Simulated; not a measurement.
# What r²SCAN and CCSD(T) cost for BSO

BSO (SMILES [B]=[O+][S-]) has 3 atoms, and is taken here as neutral and with spin multiplicity 2. A run at the CCSD(T)/def2-TZVPP level (104 basis functions) needed 31 s, on 1 thread of an Arm Neoverse N1.

Neighbour distances: S–O 1.66 Å, B–O 1.30 Å. Single points, computed with an electronic-structure code. Settings: unrestricted. Each one ran with 1 thread of an Arm Neoverse N1.

| Method | Basis | Energy (hartree) | Correlation energy (hartree) | Dipole (D) | Wall time | Notes |
| --- | --- | --- | --- | --- | --- | --- |
| PBE0 | def2-TZVPD (123 functions) | −497.94603 | – | 2.58 | 48 s | also forces |
| CCSD(T) | def2-TZVPP (104 functions) | −497.53704 | −0.49141 | – | 31 s | 7 frozen orbitals |

No cost ratio is given, since the runs differ in settings.

Another geometry was used too. Neighbour distances: S–O 1.66 Å, B–O 1.21 Å. Single point, computed with an electronic-structure code. Settings: def2-SVP (46 functions); unrestricted; no search from other starts. r²SCAN-D4 took 44 s on 1 thread of an Arm Neoverse N1. Result: energy −497.85180 hartree.

The CCSD(T)/def2-TZVPP run was launched with `dft run input.yaml --threads 1 --pin off --max-ram 2610MiB --events-out events.jsonl --progress --plain --runs-dir runs`.

Times are wall-clock times, each measured once on a host shared with other jobs, which makes it rough. The times of the program are those of a development build of December 2026. Unless noted, its times include a search for a lower state from other starts. Results belong to these settings; their convergence is not shown here.
